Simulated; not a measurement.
# Timings for C5H7FOS: HF and r²SCAN

C5H7FOS (SMILES CC1=C(F)S(=O)CC1) has 15 atoms, and is taken here as neutral and with spin multiplicity 1. A run at the r²SCAN-D4/def2-SVP level (151 basis functions) finished in 2.2 s, on 4 threads of an Arm Neoverse V1. Every run below took under ten seconds.

Neighbour distances include: S–O 1.46 Å, C–S 1.83 to 1.86 Å, C–F 1.34 Å, C–C 1.32 to 1.52 Å. Single points, run with an electronic-structure code. Hardware for each run: 4 threads of an Arm Neoverse V1.
- r²SCAN-D4 (def2-SVP, 151 functions; no search from other starts): 2.2 s; energy −767.30215 hartree
- HF (STO-3G, 51 functions): 0.24 s; energy −755.97626 hartree

No cost ratio is given, since the runs differ in settings.

The r²SCAN-D4/def2-SVP run was launched with `dft run input.yaml --threads 4 --pin off --max-ram 7830MiB --events-out events.jsonl --progress --plain --runs-dir runs`.

Times are wall-clock times, each measured once on a host shared with other jobs, which makes it rough. The times of the program are those of a development build of December 2026. Unless noted, its times include a search for a lower state from other starts. Results belong to these settings; their convergence is not shown here.
